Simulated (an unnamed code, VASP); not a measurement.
The cost of calculations on BaAl3

The system is a crystal of composition BaAl3. A relaxation of cell and atoms at the r²SCAN level (4 atoms, 6×6×4 k mesh) needed 37 s in the unnamed code, on 1 thread of a virtual AMD Turin (Zen 5).

Starting cell: 4 atoms, space group P4/mmm, edges of 3.079, 3.079 and 8.428 Å, angles of 90°, 19.98 Å³ per atom. Relaxation of cell and atoms, computed with the unnamed code. Settings: plane waves to 500 eV with PAW; a 6×6×4 k mesh; no spin polarisation. r²SCAN took 37 s on 1 thread of a virtual AMD Turin (Zen 5). Result: relaxed volume 22.86 Å³/atom, no gap.

Another cell: 4 atoms, space group P4/mmm, edges of 3.530, 3.530 and 7.602 Å, angles of 90°, 23.69 Å³ per atom. Single point with forces and stress, run with VASP 6.6.1. Settings: plane waves to 500 eV with PAW (Al, Ba_sv); a 14×14×6 k mesh; no spin polarisation; PBEsol. Result: no gap, pressure 0.5 GPa, largest force 0.044 eV/Å.

The r²SCAN run was launched with:
    dft run input.yaml --threads 1 --pin off --max-ram 2560MiB --backend cpu --events-out ev --progress --plain --runs-dir out

Times are wall-clock times, each measured once on a shared host, where other jobs can slow it. The times of the unnamed code are those of a development build of December 2026. The results hold for the settings shown, and need not be converged.
